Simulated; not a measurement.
# C6H7N3: results and run times by method

C6H7N3 (SMILES C=CCc1ncncn1) has 16 atoms, and is taken here as neutral and with spin multiplicity 1. A run at the CCSD(T)/def2-SVP level (161 basis functions) needed 66 s, on 2 threads of an Intel Xeon Platinum 8375C (Ice Lake). Every run below took under five minutes.

Neighbour distances: C–N 1.33 to 1.34 Å, C–C 1.33 to 1.51 Å, C–H 1.09 to 1.11 Å. Single points, computed with an electronic-structure code. Each one ran with 2 threads of an Intel Xeon Platinum 8375C (Ice Lake).

| Method | Basis | Energy (hartree) | Correlation energy (hartree) | Wall time | Notes |
| --- | --- | --- | --- | --- | --- |
| MP2 | def2-TZVPP (377 functions) | −396.28713 | −1.52818 | 17 s | 9 frozen orbitals |
| CCSD(T) | def2-SVP (161 functions) | −395.67602 | −1.36182 | 66 s | 9 frozen orbitals |

No cost ratio is given, since the runs differ in settings.

Another geometry was used too. Neighbour distances: C–N 1.32 to 1.33 Å, C–C 1.32 to 1.50 Å, C–H 1.08 to 1.09 Å. Single point, run with an electronic-structure code. Settings: def2-SVP (161 functions); no search from other starts. r²SCAN-D4 took 5.4 s on 2 threads of an Intel Xeon Platinum 8375C (Ice Lake). Result: energy −396.55561 hartree, HOMO–LUMO gap 4.21 eV.

The CCSD(T)/def2-SVP run was launched with `dft run input.yaml --threads 2 --pin off --max-ram 5220MiB --events-out events.jsonl --progress --plain --runs-dir runs`.

Times are wall-clock times, each measured once on a shared host, where other jobs can slow it. The program was a development build of December 2026, and later builds may differ in speed. Unless noted, its times include a search for a lower state from other starts. Results belong to these settings; their convergence is not shown here.
